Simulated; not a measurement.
# What PBEsol and r²SCAN cost for BaZnF4

The system is a crystal of composition BaZnF4. A relaxation of cell and atoms at the r²SCAN+rVV10 level (6 atoms, 6×6×6 k mesh) needed 26 s, on 2 threads of an AMD EPYC 7R13 (Zen 3). Every run below took under ten minutes.

Starting cell: 6 atoms, space group F-43m, edges of 4.865 Å, angles of 60°, 13.57 Å³ per atom. Relaxation of cell and atoms, computed with an electronic-structure code. Settings: plane waves to 500 eV with PAW; a 6×6×6 k mesh; no spin polarisation. r²SCAN+rVV10 took 26 s on 2 threads of an AMD EPYC 7R13 (Zen 3). Result: relaxed volume 13.36 Å³/atom, no gap.

Starting cell: 12 atoms, space group P1, edges of 4.729, 9.654 and 4.834 Å, angles of 61.2°, 61° and 60.5°, 13.27 Å³ per atom. Relaxation of cell and atoms, computed with an electronic-structure code. Settings: plane waves to 420 eV with PAW; a 4×4×4 k mesh; no spin polarisation. PBEsol took 6.0 min on one NVIDIA H100 GPU and 2 threads of an AMD EPYC 7R13 (Zen 3). Result: relaxed volume 17.20 Å³/atom, gap 5.01 eV.

The r²SCAN+rVV10 run was launched with `dft run input.yaml --threads 2 --pin off --max-ram 29491MiB --backend cpu --events-out ev --progress --plain --runs-dir out`.

Each time is the wall time of a single run on a host shared with other jobs, which makes it rough. Other jobs may have used the GPU too. The program was a development build of December 2026, and later builds may differ in speed. Gaps are read on the k mesh, which can miss the band edges. Results belong to these settings; their convergence is not shown here.
